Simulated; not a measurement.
# What PBE and HSE06 cost for Zr31BO63

The system is a supercell of composition Zr31BO63. A run at the HSE06 level (95 atoms, 1×1×1 k mesh) took 5.8 min, on 8 threads of an Intel Xeon Platinum 8488C (Sapphire Rapids), building on an earlier run. Every run below took under ten minutes.

Cell: 95 atoms, edges of 10.241, 10.241 and 10.568 Å, angles of 90°, 11.67 Å³ per atom. Single points with forces, computed with an electronic-structure code. Settings: spin-polarised; total moment held. Each run used 8 threads of an Intel Xeon Platinum 8488C (Sapphire Rapids).
- PBE (plane waves to 420 eV with PAW (an earlier set); 2×2×2 shifted mesh; started from an earlier run; also populations, field gradients and analysis of states): 2.6 min; gap 0.59 eV, largest force 0.106 eV/Å, net moment 1.00 μB
- r²SCAN (plane waves to 500 eV with PAW (an earlier set); 1×1×1 mesh): 40 s; gap 0.84 eV, largest force 0.254 eV/Å, net moment 1.00 μB
- HSE06 (plane waves to 420 eV with PAW (an earlier set); 1×1×1 mesh; started from an earlier run; also populations, field gradients and analysis of states): 5.8 min; gap 1.39 eV, largest force 0.387 eV/Å, net moment 1.00 μB

No ratio to PBE is drawn for r²SCAN or HSE06, since the runs differ in settings.

The HSE06 run was launched with `dft run input.yaml --threads 8 --pin off --max-ram 19783MiB --backend cpu --events-out ev --progress --plain --runs-dir out`.

Times are wall-clock times, each measured once on a host shared with other jobs, which makes it rough. The times of the program are those of a development build of December 2026. With spin, its times can include a search for a lower state. Gaps lie between the cell's highest filled and lowest empty level on the k mesh. The results hold for the settings shown, and need not be converged.
